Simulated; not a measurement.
Al6N at 7 levels of theory: results, times and hardware

Al6N has 7 atoms, and is taken here with a charge of −1 and with spin multiplicity 1. A run at the CCSD(T)/def2-TZVPD level (295 basis functions) finished in 14 min, on 4 threads of an Arm Neoverse V2, building on an earlier run.

Neighbour distances: Al–Al 2.64 to 2.76 Å, Al–N 1.96 to 2.22 Å. Single points, computed with an electronic-structure code. Settings: def2-TZVPD (295 functions); no search from other starts; started from an earlier run. Each one ran with 4 threads of an Arm Neoverse V2.

Method     Energy (hartree)  Correlation energy (hartree)  HOMO–LUMO gap (eV)  Wall time  Notes
BLYP-D4    −1509.54519       –                             0.62                7.0 s
revPBE-D4  −1509.22884       –                             0.64                6.0 s
r²SCAN-D4  −1509.33372       –                             0.73                12 s
HF         −1506.01062       –                             5.07                7.5 s
PBE0-D4    −1508.79048       –                             1.74                12 s
RPA@PBE    −1507.07218       −1.13976                      –                   12 s       31 frozen orbitals
CCSD(T)    −1506.78620       −0.77557                      –                   14 min     31 frozen orbitals

No ratio to BLYP-D4 is drawn for the higher levels, because of a start from an earlier run.

The CCSD(T) run was launched with:
    dft run in.yaml --threads 4 --pin off --events-out ev --progress --plain --max-ram 4787MiB

Each time is the wall time of a single run on a shared host, where other jobs can slow it. The times of the program are those of a development build of December 2026. The results hold for the settings shown, and need not be converged.
